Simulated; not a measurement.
# In3BiSb2 at 3 levels of theory: results, times and hardware

The system is a crystal of composition In3BiSb2. A run at the HSE06 level (6 atoms, 6×6×2 k mesh) finished in 1.9 min, on 4 threads of an Arm Neoverse V2. Every run below took under five minutes.

Cell: 6 atoms, space group P3m1, edges of 4.685, 4.685 and 11.474 Å, angles of 90°, 90° and 120°, 36.35 Å³ per atom. Single points with forces and stress, run with an electronic-structure code. Settings: a 6×6×2 k mesh; no spin polarisation.
- PBE (plane waves to 420 eV with PAW; also fields on a grid): 5.2 s on 4 threads of an Arm Neoverse V2; no gap, pressure 1.4 GPa, largest force 0.019 eV/Å
- r²SCAN (plane waves to 500 eV with PAW): 13 s on 2 threads of an Arm Neoverse V2; no gap, pressure 0.0 GPa, largest force 0.004 eV/Å
- HSE06 (plane waves to 420 eV with PAW): 1.9 min on 4 threads of an Arm Neoverse V2; no gap, pressure −0.2 GPa, largest force 0.007 eV/Å

No ratio to PBE is drawn for r²SCAN or HSE06, since the runs differ in hardware or settings.

The HSE06 run was launched with `dft run input.yaml --threads 4 --pin off --max-ram 4608MiB --backend cpu --events-out ev --progress --plain --runs-dir out`.

Each time is the wall time of a single run on a host shared with other jobs, which makes it rough. The program was a development build of December 2026, and later builds may differ in speed. Results belong to these settings; their convergence is not shown here.
